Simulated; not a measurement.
# What PBE and CCSD(T) cost for CH5FSi

CH5FSi has 8 atoms, and is taken here with a charge of +1 and with spin multiplicity 2. A run at the CCSD(T)/def2-TZVPP level (174 basis functions) took 1.9 min, on 2 threads of an Arm Neoverse V2. Every run below took under five minutes.

Neighbour distances: Si–C 1.90 Å, C–F 1.39 Å, Si–H 1.48 to 1.49 Å, C–H 1.10 Å. Single points, run with an electronic-structure code. Settings: unrestricted. Each run used 2 threads of an Arm Neoverse V2.

| Method | Basis | Energy (hartree) | Correlation energy (hartree) | Wall time | Notes |
| --- | --- | --- | --- | --- | --- |
| PBE-D4 | def2-TZVPP (174 functions) | −429.79305 | – | 12 s |  |
| r²SCAN-D4 | def2-TZVPP (174 functions) | −429.99692 | – | 14 s |  |
| B3LYP-D4 | def2-TZVPP (174 functions) | −430.12095 | – | 10 s |  |
| PBE0-D4 | def2-TZVPP (174 functions) | −429.81881 | – | 7.0 s |  |
| ωB97M-V | def2-TZVPP (174 functions) | −430.00256 | – | 26 s |  |
| B2PLYP | def2-TZVPP (174 functions) | −429.86904 | – | 10 s | 7 frozen orbitals |
| MP2 | def2-QZVPP (334 functions) | −429.39168 | −0.57136 | 67 s | 7 frozen orbitals |
| CCSD(T) | def2-TZVPP (174 functions) | −429.39173 | −0.58730 | 1.9 min | 7 frozen orbitals |

No ratio to PBE-D4/def2-TZVPP is drawn for the higher levels, because of different settings or searches for a lower state.

The CCSD(T)/def2-TZVPP run was launched with `dft run in.yaml --threads 2 --pin off --events-out ev --progress --plain --max-ram 4352MiB`.

Times are wall-clock times, each measured once on a host shared with other jobs, which makes it rough. The times of the program are those of a development build of December 2026. Unless noted, its times include a search for a lower state from other starts. The results hold for the settings shown, and need not be converged.
